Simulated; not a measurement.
# Al9N9: results and run times by method

Al9N9 has 18 atoms, and is taken here as neutral and with spin multiplicity 3, which need not be its ground state. A run at the PBE0-D4/def2-TZVP level (612 basis functions) finished in 15 s, on one NVIDIA H100 GPU and 2 threads of an AMD EPYC 7R13 (Zen 3). Every run below took under a minute.

Neighbour distances: Al–Al 2.42 to 2.99 Å, Al–N 1.73 to 1.96 Å. Single points, computed with an electronic-structure code. Settings: def2-TZVP (612 functions); unrestricted; no search from other starts; density fitting. Each one ran with one NVIDIA H100 GPU and 2 threads of an AMD EPYC 7R13 (Zen 3).

| Method | Energy (hartree) | Wall time | Notes |
| --- | --- | --- | --- |
| PBE-D4 | −2673.73066 | 16 s | started from an earlier run |
| PBE0-D4 | −2673.88611 | 15 s |  |

No ratio is drawn from the two times, since the runs differ in settings.

The PBE0-D4 run was launched with `dft run in.yaml --threads 2 --pin off --events-out ev --progress --plain --max-ram 32768MiB --backend cuda --devices 0, --max-vram 18GiB`.

Times are wall-clock times, each measured once on a shared host, where other jobs can slow it. Other jobs may have used the GPU too. The times of the program are those of a development build of December 2026. Results belong to these settings; their convergence is not shown here.
